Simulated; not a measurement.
# How long does HSE06 take for Ba8Hf8TeO23?

The system is a supercell of composition Ba8Hf8TeO23 with a charge of −1 per cell. A relaxation of the atoms at the HSE06 level (40 atoms, 1×1×1 shifted k mesh) took 34 s, on one NVIDIA GB200 GPU and 8 threads of an Arm Neoverse V2. Every run below took under a minute.

Starting cell: 40 atoms, edges of 8.315 Å, angles of 90°, 14.37 Å³ per atom. Relaxation of the atoms, computed with an electronic-structure code. Further output: populations and analysis of states. Settings: plane waves to 420 eV with PAW; a 1×1×1 shifted k mesh; spin-polarised; symmetry off. HSE06 took 34 s on one NVIDIA GB200 GPU and 8 threads of an Arm Neoverse V2. Result: gap 1.83 eV, net moment 1.00 μB.

Starting cell: 40 atoms, edges of 8.315 Å, angles of 90°, 14.37 Å³ per atom. Its atoms' positions may differ from those above. Relaxation of the atoms, run with an electronic-structure code. Further output: populations. Settings: plane waves to 420 eV with PAW; a 1×1×1 shifted k mesh; no spin polarisation; symmetry off. PBEsol took 15 s on one NVIDIA H100 GPU and 4 threads of an AMD EPYC 7R13 (Zen 3). Result: no gap.

The HSE06 run was launched with `dft run in.yaml --threads 8 --pin off --max-ram 118750MiB --runs-dir r --events-out ev --progress --plain --backend cuda --devices 0, --max-vram 170GiB`.

Each time is the wall time of a single run on a shared host, where other jobs can slow it. Other jobs may have used the GPU too. The program was a development build of December 2026, and later builds may differ in speed. With spin, its times can include a search for a lower state. Gaps lie between the cell's highest filled and lowest empty level on the k mesh. The 1×1×1 mesh is coarse, and a denser one would cost more. The results hold for the settings shown, and need not be converged.
